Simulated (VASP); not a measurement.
# How long does r²SCAN take for AlN2F?

The system is a crystal of composition AlN2F. A run at the r²SCAN level (8 atoms, 10×10×8 k mesh) took 26 min in VASP, with 1 MPI rank on an Intel Xeon.

Cell: 8 atoms, space group Cc, edges of 4.353, 4.353 and 5.330 Å, angles of 105.3°, 105.3° and 75.8°, 11.53 Å³ per atom. Single points with forces and stress, computed with VASP 6.6.1. Settings: a 10×10×8 k mesh; no spin polarisation. Hardware for each run: 1 MPI rank on an Intel Xeon.

| Method | Basis | Gap (eV) | Pressure (GPa) | Largest force (eV/Å) | Wall time | Notes |
| --- | --- | --- | --- | --- | --- | --- |
| PBE | PAW (Al, F, N), 600 eV | 0.54 | −0.2 | 0.203 | 8.1 min | also fields on a grid |
| r²SCAN | PAW (Al, F, N), 660 eV | 0.80 | −4.6 | 0.139 | 26 min |  |

No cost ratio is given, since the runs differ in settings. The time of r²SCAN includes a first step with PBE, which took 7.8 min.

Each step of the r²SCAN run was launched with `mpirun -np 1 vasp_std > vasp.out`.

Times are wall-clock times, each measured once on a host shared with other jobs, which makes it rough. Gaps are read on the k mesh, which can miss the band edges. Results belong to these settings; their convergence is not shown here.
